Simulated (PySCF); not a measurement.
Dy2O2Cl2: results and run times by method

Dy2O2Cl2 has 6 atoms, and is taken here as neutral and with spin multiplicity 1. A run at the B3LYP level (130 basis functions) took 10 s in PySCF, on 4 threads of an Arm Neoverse N1, building on an earlier run. Every run below took under a minute.

Neighbour distances: Dy–Dy 3.14 Å, Dy–Cl 2.52 Å, Dy–O 2.06 Å. Single points with forces, computed with PySCF 2.14.0. Settings: Dy lcecp-1-SVP with ECP55, O def2-SVP, Cl def2-SVP (130 functions); density fitting; 9 f electrons in the core, outside the multiplicity; started from an earlier run. Each one ran with 4 threads of an Arm Neoverse N1.

Method     Energy (hartree)  HOMO–LUMO gap (eV)  Wall time
TPSS       −1145.06843       3.89                12 s
B3LYP      −1145.05150       5.08                10 s
CAM-B3LYP  −1144.90695       7.61                15 s
TPSSh      −1145.02275       4.67                13 s

No ratio to TPSS is drawn for B3LYP, CAM-B3LYP or TPSSh, because of a start from an earlier run.

The B3LYP run was launched with:
    OMP_NUM_THREADS=4 python run.py

Times are wall-clock times, each measured once on a host shared with other jobs, which makes it rough. Results belong to these settings; their convergence is not shown here.
